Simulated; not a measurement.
# What r²SCAN and CCSD(T) cost for C5H5FN2

C5H5FN2 (SMILES C=Cc1n[nH]cc1F) has 13 atoms, and is taken here as neutral and with spin multiplicity 1. A run at the CCSD(T)/def2-SVP level (137 basis functions) finished in 87 s, on 2 threads of an Intel Xeon at 2.5 GHz (Skylake/Cascade Lake). Every run below took under five minutes.

Neighbour distances include: C–F 1.33 Å, N–N 1.33 Å, C–N 1.34 to 1.36 Å, C–C 1.34 to 1.46 Å. Single points, computed with an electronic-structure code. Each one ran with 2 threads of an Intel Xeon at 2.5 GHz (Skylake/Cascade Lake).
- MP2 (def2-TZVPP, 318 functions; 8 frozen orbitals): 40 s; energy −402.11647 hartree, correlation energy −1.43924 hartree
- CCSD(T) (def2-SVP, 137 functions; 8 frozen orbitals): 87 s; energy −401.46001 hartree, correlation energy −1.24563 hartree

No ratio is drawn from the two times, since the runs differ in settings.

Another geometry was used too. Neighbour distances include: C–F 1.34 Å, N–N 1.32 Å, C–N 1.33 to 1.35 Å, C–C 1.33 to 1.45 Å. Single point, run with an electronic-structure code. Settings: def2-SVP (137 functions); no search from other starts. r²SCAN-D4 took 6.9 s on 2 threads of an Intel Xeon at 2.5 GHz (Skylake/Cascade Lake). Result: energy −402.32139 hartree, HOMO–LUMO gap 4.58 eV.

The CCSD(T)/def2-SVP run was launched with `dft run input.yaml --threads 2 --pin off --max-ram 5220MiB --events-out events.jsonl --progress --plain --runs-dir runs`.

Times are wall-clock times, each measured once on a shared host, where other jobs can slow it. The times of the program are those of a development build of December 2026. Unless noted, its times include a search for a lower state from other starts. The results hold for the settings shown, and need not be converged.
